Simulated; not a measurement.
# How long does r²SCAN take for ZrS2?

The system is a crystal of composition ZrS2. A relaxation of cell and atoms at the r²SCAN+rVV10 level (6 atoms, 4×4×6 k mesh) took 88 s, on 2 threads of an Arm Neoverse V1. Every run below took under five minutes.

Starting cell: 6 atoms, space group Pnnm, edges of 5.697, 6.292 and 3.660 Å, angles of 90°, 21.87 Å³ per atom. Relaxation of cell and atoms, run with an electronic-structure code. Further output: fields on a grid. Settings: plane waves to 500 eV with PAW; a 4×4×6 k mesh; no spin polarisation. r²SCAN+rVV10 took 88 s on 2 threads of an Arm Neoverse V1. Result: relaxed volume 22.39 Å³/atom, gap 0.78 eV.

Starting cell: 6 atoms, space group P1, edges of 5.617, 6.187 and 3.630 Å, angles of 89.2°, 89.1° and 88.7°, 21.02 Å³ per atom. Relaxation of cell and atoms, computed with an electronic-structure code. Settings: plane waves to 420 eV with PAW; a 4×4×6 k mesh; no spin polarisation. PBEsol took 72 s on 2 threads of an Arm Neoverse V1. Result: relaxed volume 21.86 Å³/atom, gap 0.32 eV.

The r²SCAN+rVV10 run was launched with `dft run input.yaml --threads 2 --pin off --max-ram 2211MiB --backend cpu --events-out ev --progress --plain --runs-dir out`.

Each time is the wall time of a single run on a host shared with other jobs, which makes it rough. The program was a development build of December 2026, and later builds may differ in speed. Gaps are read on the k mesh, which can miss the band edges. Results belong to these settings; their convergence is not shown here.
